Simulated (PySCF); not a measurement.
# Timings for C2H8ClGeP: PBE, B3LYP and more

C2H8ClGeP (SMILES [PH2][GeH2][CH2]CCl) has 13 atoms, and is taken here as neutral and with spin multiplicity 1. An NMR calculation at the B3LYP/pcSseg-1 level (163 basis functions) took 19 s in PySCF, on 1 thread of an Arm Neoverse V1. Every run below took under a minute.

Neighbour distances include: Ge–P 2.33 Å, Ge–C 1.97 Å, C–Cl 1.79 Å, C–C 1.51 Å. NMR calculations, computed with PySCF 2.14.0 (with in-house routines). Settings: pcSseg-1 (163 functions); density fitting. Each run used 1 thread of an Arm Neoverse V1.
- KT3: 25 s; mean C shielding 147.2 ppm, mean H shielding 28.56 ppm, HOMO–LUMO gap 5.87 eV
- PBE: 25 s; mean C shielding 144.3 ppm, mean H shielding 28.34 ppm, HOMO–LUMO gap 5.82 eV
- B3LYP: 19 s; mean C shielding 144.3 ppm, mean H shielding 28.64 ppm, HOMO–LUMO gap 7.34 eV
- B97-2: 18 s; mean C shielding 150.1 ppm, mean H shielding 28.62 ppm, HOMO–LUMO gap 7.53 eV
- PBE0: 19 s; mean C shielding 151.3 ppm, mean H shielding 28.51 ppm, HOMO–LUMO gap 7.79 eV

On like hardware and at like settings, PBE0 took about 0.75 times as long as PBE. A ratio under one can come from fewer iterations or a quieter host.

Each time is the wall time of a single run on a shared host, where other jobs can slow it. The results hold for the settings shown, and need not be converged.
